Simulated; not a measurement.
# How long does CCSD(T) take for C5H6N2Si?

C5H6N2Si (SMILES N#CC1=C[SiH](N)C=C1) has 14 atoms, and is taken here as neutral and with spin multiplicity 1. A run at the CCSD(T)/def2-SVP level (146 basis functions) finished in 34 s, on 4 threads of an Arm Neoverse V1.

Neighbour distances include: Si–N 1.72 Å, Si–C 1.89 Å, C–N 1.17 Å, C–C 1.35 to 1.50 Å. Single points, computed with an electronic-structure code. Each run used 4 threads of an Arm Neoverse V1.

| Method | Basis | Energy (hartree) | Correlation energy (hartree) | Wall time | Notes |
| --- | --- | --- | --- | --- | --- |
| MP2 | def2-TZVPP (343 functions) | −592.06963 | −1.28630 | 13 s | 12 frozen orbitals |
| CCSD(T) | def2-SVP (146 functions) | −591.48236 | −1.14985 | 34 s | 12 frozen orbitals |

No ratio is drawn from the two times, since the runs differ in settings.

Another geometry was used too. Neighbour distances include: Si–N 1.72 Å, Si–C 1.89 to 1.90 Å, C–N 1.15 Å, C–C 1.33 to 1.47 Å. Single point, computed with an electronic-structure code. Settings: def2-SVP (146 functions); no search from other starts. r²SCAN-D4 took 2.1 s on 4 threads of an Arm Neoverse V1. Result: energy −592.59397 hartree.

The CCSD(T)/def2-SVP run was launched with `dft run input.yaml --threads 4 --pin off --max-ram 7830MiB --events-out events.jsonl --progress --plain --runs-dir runs`.

Times are wall-clock times, each measured once on a host shared with other jobs, which makes it rough. The times of the program are those of a development build of December 2026. Unless noted, its times include a search for a lower state from other starts. The results hold for the settings shown, and need not be converged.
